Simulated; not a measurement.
# What PBEsol and r²SCAN cost for GaSb2N3

The system is a crystal of composition GaSb2N3. A run at the r²SCAN level (12 atoms, 6×6×4 k mesh) took 25 s, on 2 threads of an Intel Xeon 6975P-C (Granite Rapids).

Starting cell: 12 atoms, space group Cm, edges of 6.897, 6.897 and 8.943 Å, angles of 91°, 91° and 27.1°, 16.13 Å³ per atom. Relaxation of cell and atoms, run with an electronic-structure code. Settings: plane waves to 420 eV with PAW; a 10×10×4 k mesh; no spin polarisation. PBEsol took 15 min on 2 threads of an Intel Xeon 6975P-C (Granite Rapids). Result: relaxed volume 17.36 Å³/atom, gap 0.98 eV.

Another cell: 12 atoms, space group Cm, edges of 6.182, 6.182 and 7.706 Å, angles of 104.3°, 104.3° and 30.5°, 12.05 Å³ per atom. Single point with forces and stress, computed with an electronic-structure code. Settings: plane waves to 500 eV with PAW; a 6×6×4 k mesh; no spin polarisation. r²SCAN took 25 s on 2 threads of an Intel Xeon 6975P-C (Granite Rapids). Result: no gap, pressure 62.3 GPa, largest force 3.843 eV/Å.

The forces show that the atoms are well away from equilibrium.

The r²SCAN run was launched with `dft run input.yaml --threads 2 --pin off --max-ram 5120MiB --backend cpu --events-out ev --progress --plain --runs-dir out`.

Each time is the wall time of a single run on a shared host, where other jobs can slow it. The program was a development build of December 2026, and later builds may differ in speed. Gaps are read on the k mesh, which can miss the band edges. The results hold for the settings shown, and need not be converged.
